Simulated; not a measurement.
# What HF and B3LYP cost for HfNH4SF3

HfNH4SF3 has 10 atoms, and is taken here as neutral and with spin multiplicity 1. A geometry optimisation at the B3LYP/def2-SVP level (126 basis functions) took 60 s, on 4 threads of an Arm Neoverse V1. Every run below took under five minutes.

Neighbour distances at the start: Hf–S 2.53 Å, Hf–F 1.91 to 1.92 Å, S–H 1.36 Å, N–H 1.02 to 1.04 Å. No bond of normal length joins HfHSF3 and NH3, which come within 2.61 Å. Geometry optimisation, run with an electronic-structure code. Settings: def2-SVP (126 functions); core potential. B3LYP took 60 s on 4 threads of an Arm Neoverse V1. Result: energy −802.87808 hartree, dipole 4.84 D.

Neighbour distances at the start: Hf–S 2.54 Å, Hf–F 1.90 to 1.91 Å, S–H 1.34 Å, N–H 1.01 to 1.03 Å. No bond of normal length joins HfHSF3 and NH3, which come within 2.61 Å. Geometry optimisation, run with an electronic-structure code. Settings: def2-SVP (126 functions); core potential. HF took 39 s on 2 threads of an Arm Neoverse V2. Result: energy −800.04057 hartree, dipole 5.14 D.

The B3LYP run was launched with `dft run input.yaml --threads 4 --pin off --max-ram 5120MiB --backend cpu --events-out ev --progress --plain --runs-dir out`.

Times are wall-clock times, each measured once on a host shared with other jobs, which makes it rough. The times of the program are those of a development build of December 2026. Unless noted, its times include a search for a lower state from other starts. The results hold for the settings shown, and need not be converged.
